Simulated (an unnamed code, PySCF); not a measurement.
How long does PBE0 take for C3H5FS?

C3H5FS (SMILES FCC1CS1) has 10 atoms, and is taken here as neutral and with spin multiplicity 1. An NMR calculation at the PBE0/pcSseg-1 level (117 basis functions) needed 11 s in PySCF, on 1 thread of an Intel Xeon Platinum 8488C (Sapphire Rapids).

Neighbour distances: C–S 1.80 Å, C–F 1.37 Å, C–C 1.48 to 1.51 Å, C–H 1.08 to 1.10 Å. Single points, computed with the unnamed code. Each one ran with 2 threads of an Intel Xeon at 2.7 GHz.

Method     Basis                    Energy (hartree)  Notes
r²SCAN-D4  def2-SVP (99 functions)  −614.90188        no search from other starts
HF         STO-3G (34 functions)    −606.30207

Neighbour distances: C–S 1.80 Å, C–F 1.37 Å, C–C 1.48 to 1.51 Å, C–H 1.08 to 1.10 Å. NMR calculation with field gradients and fields on a grid, run with PySCF 2.14.0 (with in-house routines). Settings: pcSseg-1 (117 functions); density fitting. PBE0 took 11 s on 1 thread of an Intel Xeon Platinum 8488C (Sapphire Rapids). Result: mean C shielding 136.2 ppm, mean H shielding 28.33 ppm, HOMO–LUMO gap 6.96 eV.

The r²SCAN-D4/def2-SVP run was launched with:
    dft run input.yaml --threads 2 --pin off --max-ram 4350MiB --events-out events.jsonl --progress --plain --runs-dir runs

Each time is the wall time of a single run on a shared host, where other jobs can slow it. The unnamed code was a development build of December 2026. Results belong to these settings; their convergence is not shown here.
